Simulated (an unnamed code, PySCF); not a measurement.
# What KT3 and PBE0 cost for C5H7F

C5H7F (SMILES CC=C1CC1F) has 13 atoms, and is taken here as neutral and with spin multiplicity 1. An NMR calculation at the PBE0/pcSseg-1 level (137 basis functions) finished in 20 s in PySCF, on 1 thread of an Arm Neoverse N1.

Neighbour distances: C–F 1.37 Å, C–C 1.31 to 1.51 Å, C–H 1.08 to 1.09 Å. NMR calculations with field gradients, computed with PySCF 2.14.0 (with in-house routines). Settings: pcSseg-1 (137 functions); density fitting. Each run used 1 thread of an Arm Neoverse N1.
- KT3: 28 s; mean C shielding 115.4 ppm, mean H shielding 28.80 ppm, HOMO–LUMO gap 5.18 eV
- PBE0: 20 s; mean C shielding 114.1 ppm, mean H shielding 28.75 ppm, HOMO–LUMO gap 7.30 eV

No cost ratio is given, since the runs differ in settings.

Neighbour distances: C–F 1.37 Å, C–C 1.31 to 1.51 Å, C–H 1.08 to 1.09 Å. Single point, computed with the unnamed code. Settings: def2-SVP (119 functions); no search from other starts. r²SCAN-D4 result: energy −294.12668 hartree.

The r²SCAN-D4/def2-SVP run was launched with `dft run input.yaml --threads 2 --pin off --max-ram 4350MiB --events-out events.jsonl --progress --plain --runs-dir runs`.

Times are wall-clock times, each measured once on a host shared with other jobs, which makes it rough. The unnamed code was a development build of December 2026. Results belong to these settings; their convergence is not shown here.
